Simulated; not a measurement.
What PBE and r²SCAN cost for AlNF4

The system is a crystal of composition AlNF4. A run at the r²SCAN level (6 atoms, 10×10×6 k mesh) took 26 s, on 1 thread of an Arm Neoverse V1. Every run below took under a minute.

Cell: 6 atoms, space group P4/mmm, edges of 3.630, 3.630 and 6.183 Å, angles of 90°, 13.58 Å³ per atom. Single points with forces and stress, run with an electronic-structure code. Settings: a 10×10×6 k mesh; no spin polarisation. Each run used 1 thread of an Arm Neoverse V1.

Method  Basis        Gap (eV)  Pressure (GPa)  Largest force (eV/Å)  Wall time
PBE     PAW, 420 eV  none      −2.0            0.452                 9.8 s
r²SCAN  PAW, 500 eV  none      −6.0            0.224                 26 s

No ratio is drawn from the two times, since the runs differ in settings.

The r²SCAN run was launched with:
    dft run input.yaml --threads 1 --pin off --max-ram 2560MiB --backend cpu --events-out ev --progress --plain --runs-dir out

Times are wall-clock times, each measured once on a shared host, where other jobs can slow it. The program was a development build of December 2026, and later builds may differ in speed. Results belong to these settings; their convergence is not shown here.
